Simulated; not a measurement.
# What PBEsol and r²SCAN cost for Be2PtAs2

The system is a crystal of composition Be2PtAs2. A relaxation of cell and atoms at the r²SCAN+rVV10 level (5 atoms, 8×8×8 k mesh) needed 3.2 min, on 2 threads of an Intel Xeon at 2.5 GHz (Skylake/Cascade Lake). Every run below took under five minutes.

Starting cell: 5 atoms, space group R3m, edges of 8.998 Å, angles of 19.1°, 13.69 Å³ per atom. Relaxation of cell and atoms, computed with an electronic-structure code. Settings: plane waves to 500 eV with PAW; an 8×8×8 k mesh; no spin polarisation. r²SCAN+rVV10 took 3.2 min on 2 threads of an Intel Xeon at 2.5 GHz (Skylake/Cascade Lake). Result: relaxed volume 13.89 Å³/atom, no gap.

Starting cell: 5 atoms, space group R3m, edges of 8.166 Å, angles of 23.2°, 14.87 Å³ per atom. Relaxation of cell and atoms, run with an electronic-structure code. Settings: plane waves to 420 eV with PAW; an 8×8×8 k mesh; no spin polarisation. PBEsol took 2.9 min on 2 threads of an Intel Xeon at 2.5 GHz (Skylake/Cascade Lake). Result: relaxed volume 13.69 Å³/atom, no gap.

The r²SCAN+rVV10 run was launched with `dft run input.yaml --threads 2 --pin off --max-ram 2211MiB --backend cpu --events-out ev --progress --plain --runs-dir out`.

Each time is the wall time of a single run on a host shared with other jobs, which makes it rough. The program was a development build of December 2026, and later builds may differ in speed. The results hold for the settings shown, and need not be converged.
